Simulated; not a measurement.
# What HF and r²SCAN cost for GeNO2

GeNO2 (SMILES [O-][N+]([O-])=[Ge]) has 4 atoms, and is taken here with a charge of −1 and with spin multiplicity 3, which need not be its ground state. A run at the r²SCAN-D4/def2-SVPD level (104 basis functions) finished in 3.6 s, on 1 thread of an Intel Xeon 6975P-C (Granite Rapids). Every run below took under ten seconds.

Neighbour distances: Ge–N 1.85 Å, N–O 1.29 Å. Single points, computed with an electronic-structure code. Settings: unrestricted. Hardware for each run: 1 thread of an Intel Xeon 6975P-C (Granite Rapids).

| Method | Basis | Energy (hartree) | Wall time | Notes |
| --- | --- | --- | --- | --- |
| r²SCAN-D4 | def2-SVPD (104 functions) | −2281.63272 | 3.6 s | no search from other starts |
| HF | STO-3G (33 functions) | −2252.92672 | 2.3 s |  |

No ratio is drawn from the two times, since the runs differ in settings. The highest filled level lies above zero in at least one run, where the extra charge is then held only by the finite basis. ⟨S²⟩ of the unrestricted determinant reaches 2.78, against 2.00 for a pure spin state.

The r²SCAN-D4/def2-SVPD run was launched with `dft run input.yaml --threads 1 --pin off --max-ram 2610MiB --events-out events.jsonl --progress --plain --runs-dir runs`.

Times are wall-clock times, each measured once on a shared host, where other jobs can slow it. The program was a development build of December 2026, and later builds may differ in speed. Unless noted, its times include a search for a lower state from other starts. Results belong to these settings; their convergence is not shown here.
